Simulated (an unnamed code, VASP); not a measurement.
# LuSF: PBEsol and r²SCAN

The system is a crystal of composition LuSF. A relaxation of cell and atoms at the r²SCAN+rVV10 level (6 atoms, 6×6×4 k mesh) needed 1.8 min in the unnamed code, on 2 threads of an AMD EPYC 7R13 (Zen 3).

Starting cell: 6 atoms, space group Pmmn, edges of 3.840, 4.018 and 8.524 Å, angles of 90°, 21.92 Å³ per atom. Relaxation of cell and atoms, computed with the unnamed code. Further output: fields on a grid. Settings: plane waves to 500 eV with PAW; a 6×6×4 k mesh; no spin polarisation. r²SCAN+rVV10 took 1.8 min on 2 threads of an AMD EPYC 7R13 (Zen 3). Result: relaxed volume 21.66 Å³/atom, gap 2.32 eV.

The cell is the same as at the start above. Single point with forces and stress, run with VASP 6.6.1. Settings: plane waves to 600 eV with PAW (F, Lu, S); a 6×6×4 k mesh; no spin polarisation. PBEsol result: gap 1.88 eV, pressure 0.2 GPa, largest force 0.048 eV/Å.

The r²SCAN+rVV10 run was launched with `dft run input.yaml --threads 2 --pin off --max-ram 18432MiB --backend cpu --events-out ev --progress --plain --runs-dir out`.

Times are wall-clock times, each measured once on a shared host, where other jobs can slow it. The times of the unnamed code are those of a development build of December 2026. Gaps are read on the k mesh, which can miss the band edges. Results belong to these settings; their convergence is not shown here.
